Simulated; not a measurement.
# What LDA and CCSD(T) cost for CH7AlN2

CH7AlN2 has 11 atoms, and is taken here as neutral and with spin multiplicity 1. A run at the CCSD(T)/def2-TZVPP level (233 basis functions) took 7.1 min, on 2 threads of an Arm Neoverse V1. Every run below took under ten minutes.

Neighbour distances include: Al–N 1.78 to 2.02 Å, Al–C 1.95 Å, C–N 1.53 Å, Al–H 1.59 Å. Single points, run with an electronic-structure code. Hardware for each run: 2 threads of an Arm Neoverse V1.

| Method | Basis | Energy (hartree) | Correlation energy (hartree) | HOMO–LUMO gap (eV) | Dipole (D) | Wall time | Notes |
| --- | --- | --- | --- | --- | --- | --- | --- |
| LDA | def2-TZVPP (233 functions) | −391.99813 | – | 4.78 | – | 1.8 s |  |
| BLYP-D4 | def2-TZVPP (233 functions) | −394.30630 | – | 4.64 | – | 2.9 s |  |
| B97M-V | def2-TZVPP (233 functions) | −394.27945 | – | 5.34 | – | 13 s |  |
| r²SCAN-D4 | def2-TZVPP (233 functions) | −394.24045 | – | 5.70 | 2.93 | 6.5 s | also forces |
| HSE06-D4 | def2-TZVPP (233 functions) | −394.04938 | – | 6.17 | – | 4.2 s |  |
| PBE0-D4 | def2-TZVPP (233 functions) | −394.06441 | – | 6.94 | – | 3.9 s |  |
| r²SCAN0-D4 | def2-TZVPP (233 functions) | −394.21859 | – | 7.56 | – | 7.0 s |  |
| PBE-QIDH | def2-TZVPP (233 functions) | −393.95224 | – | – | – | 7.5 s | 8 frozen orbitals |
| MP2 | def2-QZVPP (451 functions) | −393.61574 | −0.74051 | – | – | 29 s | 8 frozen orbitals |
| RPA@PBE | def2-TZVPP (233 functions) | −393.96669 | −1.14867 | – | – | 8.0 s | 8 frozen orbitals |
| CCSD(T) | def2-TZVPP (233 functions) | −393.61648 | −0.75633 | – | – | 7.1 min | 8 frozen orbitals |

At the same numerical settings on the same kind of machine, PBE-QIDH/def2-TZVPP took about 4.3 times as long as LDA/def2-TZVPP, RPA@PBE/def2-TZVPP about 4.6 times and CCSD(T)/def2-TZVPP about 240 times. No ratio to LDA/def2-TZVPP is drawn for r²SCAN-D4/def2-TZVPP or MP2/def2-QZVPP, since the runs differ in settings.

The CCSD(T)/def2-TZVPP run was launched with `dft run in.yaml --threads 2 --pin off --events-out ev --progress --plain --max-ram 4352MiB`.

Each time is the wall time of a single run on a host shared with other jobs, which makes it rough. The program was a development build of December 2026, and later builds may differ in speed. Unless noted, its times include a search for a lower state from other starts. The results hold for the settings shown, and need not be converged.
